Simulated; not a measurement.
# Al46SiN48 at 2 levels of theory: results, times and hardware

The system is a supercell of composition Al46SiN48 with a charge of −1 per cell. A run at the HSE06 level (95 atoms, 1×1×1 shifted k mesh) needed 27 s, on one NVIDIA GB200 GPU and 8 threads of an Arm Neoverse V2. Every run below took under a minute.

Cell: 95 atoms, edges of 9.341, 10.787 and 9.967 Å, angles of 90°, 10.57 Å³ per atom. Single points with forces, populations and analysis of states, computed with an electronic-structure code. Settings: a 1×1×1 shifted k mesh; spin-polarised; symmetry off. Each one ran with one NVIDIA GB200 GPU and 8 threads of an Arm Neoverse V2.

| Method | Basis | Gap (eV) | Largest force (eV/Å) | Net moment (μB) | Wall time |
| --- | --- | --- | --- | --- | --- |
| r²SCAN | PAW, 500 eV | 0.19 | 0.143 | 1.00 | 5.5 s |
| HSE06 | PAW, 420 eV | 0.62 | 0.529 | 1.00 | 27 s |

No ratio is drawn from the two times, since the runs differ in settings. At one k point in this cell, the results of HSE06 may be off.

The HSE06 run was launched with `dft run in.yaml --threads 8 --pin off --max-ram 118750MiB --runs-dir r --events-out ev --progress --plain --backend cuda --devices 0, --max-vram 170GiB`.

Times are wall-clock times, each measured once on a host shared with other jobs, which makes it rough. Other jobs may have used the GPU too. The program was a development build of December 2026, and later builds may differ in speed. With spin, its times can include a search for a lower state. Gaps lie between the cell's highest filled and lowest empty level on the k mesh. Results belong to these settings; their convergence is not shown here.
